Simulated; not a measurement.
GeSiNH3Cl: results and run times by method

GeSiNH3Cl (SMILES N[Si](Cl)=[GeH]) has 7 atoms, and is taken here as neutral and with spin multiplicity 2. A run at the r²SCAN-D4/def2-SVP level (97 basis functions) finished in 2.6 s, on 2 threads of an Arm Neoverse V2. Every run below took under ten seconds.

Neighbour distances include: Ge–Si 2.30 Å, Si–Cl 2.06 Å, Si–N 1.71 Å, Ge–H 1.61 Å. Single points, run with an electronic-structure code. Settings: unrestricted. Each one ran with 2 threads of an Arm Neoverse V2.

Method     Basis                    Energy (hartree)  Wall time  Notes
r²SCAN-D4  def2-SVP (97 functions)  −2882.65747       2.6 s      no search from other starts
HF         STO-3G (44 functions)    −2847.39785       0.48 s

No ratio is drawn from the two times, since the runs differ in settings.

The r²SCAN-D4/def2-SVP run was launched with:
    dft run input.yaml --threads 2 --pin off --max-ram 4350MiB --events-out events.jsonl --progress --plain --runs-dir runs

Each time is the wall time of a single run on a host shared with other jobs, which makes it rough. The times of the program are those of a development build of December 2026. Unless noted, its times include a search for a lower state from other starts. Results belong to these settings; their convergence is not shown here.
